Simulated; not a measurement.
# SnSiH5 at 6 levels of theory: results, times and hardware

SnSiH5 has 7 atoms, and is taken here with a charge of −1 and with spin multiplicity 1. A run at the CCSD(T)/def2-TZVPPD level (189 basis functions) took 61 s, on 2 threads of an Arm Neoverse V1.

Neighbour distances: Sn–Si 2.64 Å, Sn–H 1.79 Å, Si–H 1.51 Å. Single points, computed with an electronic-structure code. Settings: def2-TZVPPD (189 functions); core potential. Each one ran with 2 threads of an Arm Neoverse V1.

| Method | Energy (hartree) | Correlation energy (hartree) | HOMO–LUMO gap (eV) | Wall time | Notes |
| --- | --- | --- | --- | --- | --- |
| PBE-D4 | −506.67722 | – | – | 2.3 s |  |
| r²SCAN-D4 | −506.88719 | – | – | 4.2 s |  |
| B3LYP-D4 | −506.95222 | – | – | 3.3 s |  |
| PBE0-D4 | −506.71781 | – | 4.46 | 3.1 s |  |
| ωB97M-V | −506.74345 | – | – | 12 s |  |
| CCSD(T) | −505.73942 | −0.53340 | – | 61 s | 9 frozen orbitals |

On like hardware and at like settings, r²SCAN-D4 took about 1.9 times as long as PBE-D4, ωB97M-V about 5.1 times and CCSD(T) about 27 times.

The CCSD(T) run was launched with `dft run in.yaml --threads 2 --pin off --events-out ev --progress --plain --max-ram 4352MiB`.

Times are wall-clock times, each measured once on a shared host, where other jobs can slow it. The times of the program are those of a development build of December 2026. Unless noted, its times include a search for a lower state from other starts. The results hold for the settings shown, and need not be converged.
